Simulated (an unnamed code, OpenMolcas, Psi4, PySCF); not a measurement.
CH2BrCl at 13 levels of theory: results, times and hardware

CH2BrCl has 5 atoms, and is taken here with a charge of +1 and with spin multiplicity 2. A run at the CCSD(T)/def2-SVPD level (104 basis functions) finished in 94 s in the unnamed code, on 1 thread of an Arm Neoverse V1. Every run below took under five minutes.

Neighbour distances: C–Br 1.93 Å, C–Cl 1.76 Å, C–H 1.08 Å. Single points, computed with the unnamed code. Settings: def2-SVPD (104 functions); unrestricted. Each run used 1 thread of an Arm Neoverse V1.

Method   Energy (hartree)  Correlation energy (hartree)  Wall time  Notes
PBE      −3072.17559       –                             43 s
SVWN5    −3067.39774       –                             21 s
r²SCAN   −3072.73081       –                             98 s
HF       −3070.08656       –                             22 s
B3LYP    −3072.83185       –                             49 s
HSE06    −3072.28662       –                             75 s
PBE0     −3072.29138       –                             36 s
B2PLYP   −3072.19787       –                             71 s       15 frozen orbitals
MP2      −3070.58869       −0.50213                      38 s       15 frozen orbitals
RPA@PBE  −3070.86445       −0.84149                      86 s       15 frozen orbitals
CCSD(T)  −3070.63574       −0.54918                      94 s       15 frozen orbitals

No ratio to PBE is drawn for the higher levels, because of different settings or searches for a lower state. MP2 gives 91 % of the correlation energy of CCSD(T).

The geometry is the same as above. Single points, run with Psi4 1.11. Settings: def2-SVPD (104 functions); unrestricted.

Method  Energy (hartree)  Correlation energy (hartree)  Notes
revPBE  −3072.48957       –
r²SCAN  −3072.73072       –                             also forces
HF      −3070.04749       –                             also forces
PBE0    −3072.29137       –
B2PLYP  −3072.19788       –                             15 frozen orbitals; density fitting for correlation
MP2     −3070.58104       −0.53355                      15 frozen orbitals
MP3     −3070.60044       −0.55295                      15 frozen orbitals

With matching settings and hardware, PBE0 took about as long as revPBE. No ratio to revPBE is drawn for the other higher levels, since the runs differ in hardware or settings.

The geometry is the same as above. Single points, run with PySCF 2.14.0. Settings: def2-SVPD (104 functions); unrestricted. Each run used 1 thread of an Arm Neoverse V1.

Method  Energy (hartree)  Notes
revPBE  −3072.48957
r²SCAN  −3072.73080
B3LYP   −3072.83185
B2PLYP  −3072.19787       15 frozen orbitals

The geometry is the same as above. Single points, computed with OpenMolcas 26.06. Settings: def2-SVPD (104 functions); unrestricted. Each one ran with 1 thread of an Arm Neoverse V2.

Method  Energy (hartree)
PBE     −3072.17559
r²SCAN  −3072.73085
HF      −3070.08656
PBE0    −3072.29138

The CCSD(T) run was launched with:
    dft run job.yaml --threads 1 --pin off --max-ram 3480MiB --events-out events.jsonl --progress --plain --runs-dir runs

Each time is the wall time of a single run on a shared host, where other jobs can slow it. The times of the unnamed code are those of a development build of December 2026. Unless noted, its times include a search for a lower state from other starts. The results hold for the settings shown, and need not be converged.
